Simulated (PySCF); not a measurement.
Timings for C4H3FO4: PBE0 and B3LYP

C4H3FO4 (SMILES O=C1CC(F)OC(=O)O1) has 12 atoms, and is taken here as neutral and with spin multiplicity 1. A TDDFT calculation at the B3LYP/def2-SVPD level (219 basis functions) finished in 56 s in PySCF, on 1 thread of an Arm Neoverse N1. Every run below took under a minute.

Neighbour distances: C–F 1.36 Å, C–O 1.19 to 1.43 Å, C–C 1.52 to 1.54 Å, C–H 1.13 to 1.17 Å. TDDFT calculation with polarisability, computed with PySCF 2.14.0 (with in-house routines). Settings: def2-SVPD (219 functions); density fitting. B3LYP (5 singlets and 2 triplets) took 56 s on 1 thread of an Arm Neoverse N1. Result: lowest singlet excitation 5.31 eV, HOMO–LUMO gap 6.82 eV.

The geometry is the same as above. NMR calculation with field gradients, run with PySCF 2.14.0 (with in-house routines). Settings: pcSseg-1 (168 functions); density fitting. PBE0 took 31 s on 1 thread of an Arm Neoverse N1. Result: mean C shielding 66.5 ppm, mean H shielding 26.33 ppm, HOMO–LUMO gap 7.42 eV.

Times are wall-clock times, each measured once on a shared host, where other jobs can slow it. The results hold for the settings shown, and need not be converged.
